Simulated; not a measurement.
# How long does PBE0 take for C4H16Si6?

C4H16Si6 has 26 atoms, and is taken here with a charge of −1 and with spin multiplicity 2. A run at the PBE0-D4/def2-SVP level (244 basis functions) took 85 s, on 4 threads of an Arm Neoverse V1. Every run below took under five minutes.

Neighbour distances: Si–C 1.90 Å, Si–H 1.51 Å, C–H 1.11 Å. Single points, run with an electronic-structure code. Settings: def2-SVP (244 functions); unrestricted; no search from other starts. Hardware for each run: 4 threads of an Arm Neoverse V1.

| Method | Energy (hartree) | Wall time | Notes |
| --- | --- | --- | --- |
| BLYP-D4 | −1898.31610 | 47 s | started from an earlier run |
| PBE-D4 | −1897.31153 | 43 s | started from an earlier run |
| PBE0-D4 | −1897.52253 | 85 s |  |

No ratio to PBE-D4 is drawn for PBE0-D4, since the runs differ in settings. The highest filled level lies above zero in at least one run, where the extra charge is then held only by the finite basis.

The PBE0-D4 run was launched with `dft run in.yaml --threads 4 --pin off --events-out ev --progress --plain --max-ram 6963MiB`.

Times are wall-clock times, each measured once on a host shared with other jobs, which makes it rough. The program was a development build of December 2026, and later builds may differ in speed. The results hold for the settings shown, and need not be converged.
